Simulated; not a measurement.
# How long does PBE0 take for C4H16N4Nb?

C4H16N4Nb has 25 atoms, and is taken here with a charge of −1 and with spin multiplicity 1. A run at the PBE0-D4/def2-TZVP level (384 basis functions) finished in 14 s, on 4 threads of an Arm Neoverse V2.

Neighbour distances: Nb–N 2.00 Å, C–N 1.45 Å, N–H 1.02 Å, C–H 1.10 to 1.11 Å. Single points, run with an electronic-structure code. Settings: def2-TZVP (384 functions); no search from other starts; core potential. Each one ran with 4 threads of an Arm Neoverse V2.

| Method | Energy (hartree) | HOMO–LUMO gap (eV) | Wall time | Notes |
| --- | --- | --- | --- | --- |
| PBE-D4 | −437.80795 | 0.84 | 9.0 s | started from an earlier run |
| BHLYP-D4 | −437.90550 | 3.25 | 19 s | started from an earlier run |
| PBE0-D4 | −437.79211 | 2.00 | 14 s |  |

No ratio to PBE-D4 is drawn for BHLYP-D4 or PBE0-D4, because of different settings or a start from an earlier run. The highest filled level lies above zero in at least one run, where the extra charge is then held only by the finite basis.

The starting geometry is the same as above. Geometry optimisation, computed with an electronic-structure code. Settings: def2-SVP (223 functions); no search from other starts; core potential. r²SCAN-D4 took 50 s on 4 threads of an Arm Neoverse V2. Result: energy −437.62148 hartree, HOMO–LUMO gap 1.80 eV.

The highest filled level lies above zero in at least one run, where the extra charge is then held only by the finite basis.

The PBE0-D4/def2-TZVP run was launched with `dft run in.yaml --threads 4 --pin off --events-out ev --progress --plain --max-ram 6963MiB`.

Each time is the wall time of a single run on a host shared with other jobs, which makes it rough. The times of the program are those of a development build of December 2026. Results belong to these settings; their convergence is not shown here.
